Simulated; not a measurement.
# The cost of calculations on BSiF3

BSiF3 has 5 atoms, and is taken here as neutral and with spin multiplicity 1. A run at the r²SCAN-D4/def2-SVP level (74 basis functions) finished in 0.85 s, on 1 thread of an Intel Xeon 6975P-C (Granite Rapids). Every run below took under ten seconds.

Neighbour distances: B–Si 2.22 Å, B–F 1.37 Å. Single points, computed with an electronic-structure code. Each one ran with 1 thread of an Intel Xeon 6975P-C (Granite Rapids).
- r²SCAN-D4 (def2-SVP, 74 functions; no search from other starts): 0.85 s; energy −613.39002 hartree, HOMO–LUMO gap 0.56 eV
- HF (STO-3G, 29 functions): 0.12 s; energy −604.09285 hartree

No cost ratio is given, since the runs differ in settings.

The r²SCAN-D4/def2-SVP run was launched with `dft run input.yaml --threads 1 --pin off --max-ram 2610MiB --events-out events.jsonl --progress --plain --runs-dir runs`.

Each time is the wall time of a single run on a shared host, where other jobs can slow it. The times of the program are those of a development build of December 2026. Unless noted, its times include a search for a lower state from other starts. Results belong to these settings; their convergence is not shown here.
